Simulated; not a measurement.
# What HF and r²SCAN cost for LiSiSF

LiSiSF has 4 atoms, and is taken here as neutral and with spin multiplicity 1. A run at the r²SCAN-D4/def2-SVP level (59 basis functions) took 8.2 s, on 1 thread of an Intel Xeon at 2.5 GHz (Skylake/Cascade Lake).

Neighbour distances: Si–S 2.05 Å, S–F 2.00 Å, Li–S 2.31 Å, Li–Si 2.52 Å. Single points, computed with an electronic-structure code. Each run used 1 thread of an Intel Xeon at 2.5 GHz (Skylake/Cascade Lake).

| Method | Basis | Energy (hartree) | Wall time | Notes |
| --- | --- | --- | --- | --- |
| r²SCAN-D4 | def2-SVP (59 functions) | −794.61095 | 8.2 s | no search from other starts |
| HF | STO-3G (28 functions) | −784.04718 | 1.7 s |  |

No cost ratio is given, since the runs differ in settings. A busy host probably lengthened the run of r²SCAN-D4/def2-SVP.

The r²SCAN-D4/def2-SVP run was launched with `dft run input.yaml --threads 1 --pin off --max-ram 2610MiB --events-out events.jsonl --progress --plain --runs-dir runs`.

Times are wall-clock times, each measured once on a host shared with other jobs, which makes it rough. The program was a development build of December 2026, and later builds may differ in speed. Unless noted, its times include a search for a lower state from other starts. The results hold for the settings shown, and need not be converged.
